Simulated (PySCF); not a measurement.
The cost of calculations on C4H8OS

C4H8OS (SMILES C=C(C)S(C)=O) has 14 atoms, and is taken here as neutral and with spin multiplicity 1. An NMR calculation at the PBE0/pcSseg-1 level (149 basis functions) finished in 21 s in PySCF, on 1 thread of an Arm Neoverse V1. Every run below took under a minute.

Neighbour distances: S–O 1.44 Å, C–S 1.78 to 1.92 Å, C–C 1.36 to 1.51 Å, C–H 1.07 to 1.24 Å. TDDFT calculation with polarisability and fields on a grid, run with PySCF 2.14.0 (with in-house routines). Settings: def2-SVPD (194 functions); density fitting. CAM-B3LYP (5 singlets and 2 triplets) took 33 s on 1 thread of an Arm Neoverse V1. Result: lowest singlet excitation 5.50 eV, HOMO–LUMO gap 8.81 eV.

The geometry is the same as above. NMR calculation with field gradients and fields on a grid, computed with PySCF 2.14.0 (with in-house routines). Settings: pcSseg-1 (149 functions); density fitting. PBE0 took 21 s on 1 thread of an Arm Neoverse V1. Result: mean C shielding 83.9 ppm, mean H shielding 26.89 ppm, HOMO–LUMO gap 6.40 eV.

Each time is the wall time of a single run on a shared host, where other jobs can slow it. Results belong to these settings; their convergence is not shown here.
